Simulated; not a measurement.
# What HF and r²SCAN cost for CH3GeN

CH3GeN has 6 atoms, and is taken here with a charge of −1 and with spin multiplicity 2. A run at the r²SCAN-D4/def2-SVPD level (102 basis functions) finished in 3.9 s, on 2 threads of an Intel Xeon Platinum 8259CL (Cascade Lake).

Neighbour distances: Ge–N 1.72 Å, C–N 1.30 Å, C–H 1.09 to 1.10 Å. No bond of normal length joins CH2GeN and H, which come within 2.18 Å. Single points, run with an electronic-structure code. Settings: unrestricted. Each run used 2 threads of an Intel Xeon Platinum 8259CL (Cascade Lake).

| Method | Basis | Energy (hartree) | Wall time | Notes |
| --- | --- | --- | --- | --- |
| r²SCAN-D4 | def2-SVPD (102 functions) | −2171.21251 | 3.9 s | no search from other starts |
| HF | STO-3G (31 functions) | −2144.32906 | 1.3 s |  |

No cost ratio is given, since the runs differ in settings. The highest filled level lies above zero in at least one run, where the extra charge is then held only by the finite basis. ⟨S²⟩ of the unrestricted determinant reaches 1.24, against 0.75 for a pure spin state.

The r²SCAN-D4/def2-SVPD run was launched with `dft run input.yaml --threads 2 --pin off --max-ram 4350MiB --events-out events.jsonl --progress --plain --runs-dir runs`.

Each time is the wall time of a single run on a shared host, where other jobs can slow it. The times of the program are those of a development build of December 2026. Unless noted, its times include a search for a lower state from other starts. The results hold for the settings shown, and need not be converged.
